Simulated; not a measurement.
# Timings for CAlBSe: HF and r²SCAN

CAlBSe (SMILES B1=[Se]2[Al]=[C]12) has 4 atoms, and is taken here as neutral and with spin multiplicity 3, which need not be its ground state. A run at the r²SCAN-D4/def2-SVP level (78 basis functions) took 16 s, on 1 thread of an AMD EPYC (Zen 3). Every run below took under a minute.

Neighbour distances include: Al–Se 2.65 Å, C–Se 2.07 Å, B–Se 1.96 Å, Al–C 1.97 Å. Single points, run with an electronic-structure code. Settings: unrestricted. Each one ran with 1 thread of an AMD EPYC (Zen 3).
- r²SCAN-D4 (def2-SVP, 78 functions; no search from other starts): 16 s; energy −2706.31774 hartree
- HF (STO-3G, 37 functions): 7.5 s; energy −2674.18762 hartree

No cost ratio is given, since the runs differ in settings. A busy host probably lengthened the run of HF/STO-3G.

The r²SCAN-D4/def2-SVP run was launched with `dft run input.yaml --threads 1 --pin off --max-ram 2610MiB --events-out events.jsonl --progress --plain --runs-dir runs`.

Each time is the wall time of a single run on a host shared with other jobs, which makes it rough. The program was a development build of December 2026, and later builds may differ in speed. Unless noted, its times include a search for a lower state from other starts. The results hold for the settings shown, and need not be converged.
